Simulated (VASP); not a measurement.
# Timings for CoH3: PBE, HSE06 and more

The system is a crystal of composition CoH3. A run at the HSE06 level (4 atoms, 5×5×5 k mesh) finished in 13 min in VASP, with 1 MPI rank on an AMD EPYC (Zen 3).

Cell: 4 atoms, space group Pm-3m, edges of 2.611 Å, angles of 90°, 4.45 Å³ per atom. Single points, computed with VASP 6.6.1.

| Method | Basis | k mesh | Gap (eV) | Pressure (GPa) | Net moment (μB) | Wall time | Hardware | Notes |
| --- | --- | --- | --- | --- | --- | --- | --- | --- |
| PBE | PAW (Co, H), 520 eV | 6×6×6 | none | −0.3 | 0.00 | 11 s | 1 MPI rank, Intel Xeon Platinum 8488C (Sapphire Rapids) | spin-polarised; also populations |
| r²SCAN | PAW (Co, H), 660 eV | 2×2×2 | none | 1.5 | – | 9.5 s | 1 MPI rank, Intel Xeon | no spin polarisation; also fields on a grid |
| HSE06 | PAW (Co, H), 520 eV | 5×5×5 | none | −10.0 | 0.06 | 13 min | 1 MPI rank, AMD EPYC (Zen 3) | spin-polarised; also populations |

No ratio to PBE is drawn for r²SCAN or HSE06, since the runs differ in hardware and settings. The times of r²SCAN and HSE06 include a first step with PBE, which took 2.5 s and 9.5 s.

Each step of the HSE06 run was launched with `mpirun -np 1 vasp_std > vasp.out`.

Times are wall-clock times, each measured once on a host shared with other jobs, which makes it rough. The 2×2×2 and 5×5×5 meshes are coarse, and a denser one would cost more. Some runs may not have reached the lowest state. The results hold for the settings shown, and need not be converged.
